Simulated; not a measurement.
# How long does HSE06 take for SF6?

The system is a crystal of composition SF6. A run at the HSE06 level (7 atoms, 4×4×4 k mesh) finished in 25 s, on 4 threads of an Arm Neoverse V1.

Cell: 7 atoms, space group Im-3m, edges of 4.940 Å, angles of 109.5°, 13.26 Å³ per atom. Single points with forces, stress and bands on a path, run with an electronic-structure code. Settings: no spin polarisation. Hardware for each run: 4 threads of an Arm Neoverse V1.

| Method | Basis | k mesh | Gap (eV) | Pressure (GPa) | Largest force (eV/Å) | Wall time | Notes |
| --- | --- | --- | --- | --- | --- | --- | --- |
| PBE | PAW, 420 eV | 6×6×6 | 6.42 | 5.7 | 0.655 | 2.5 s | also fields on a grid |
| r²SCAN | PAW, 500 eV | 6×6×6 | 7.34 | 0.7 | 0.029 | 3.5 s |  |
| HSE06 | PAW, 420 eV | 4×4×4 | 9.08 | −0.9 | 0.523 | 25 s |  |
| PBE0 | PAW, 420 eV | 4×4×4 | 9.87 | −0.9 | 0.520 | 25 s |  |

No ratio to PBE is drawn for r²SCAN, HSE06 or PBE0, since the runs differ in settings.

Starting cell: 7 atoms, space group Im-3m, edges of 5.159 Å, angles of 109.5°, 15.10 Å³ per atom. Relaxation of cell and atoms, computed with an electronic-structure code. Settings: plane waves to 500 eV with PAW; a 6×6×6 k mesh; no spin polarisation. r²SCAN took 30 s on 2 threads of an Arm Neoverse V2. Result: relaxed volume 14.47 Å³/atom, gap 7.40 eV.

The HSE06 run was launched with `dft run input.yaml --threads 4 --pin off --max-ram 5529MiB --backend cpu --events-out ev --progress --plain --runs-dir out`.

Each time is the wall time of a single run on a shared host, where other jobs can slow it. The times of the program are those of a development build of December 2026. Gaps are read on the k mesh, which can miss the band edges. The results hold for the settings shown, and need not be converged.
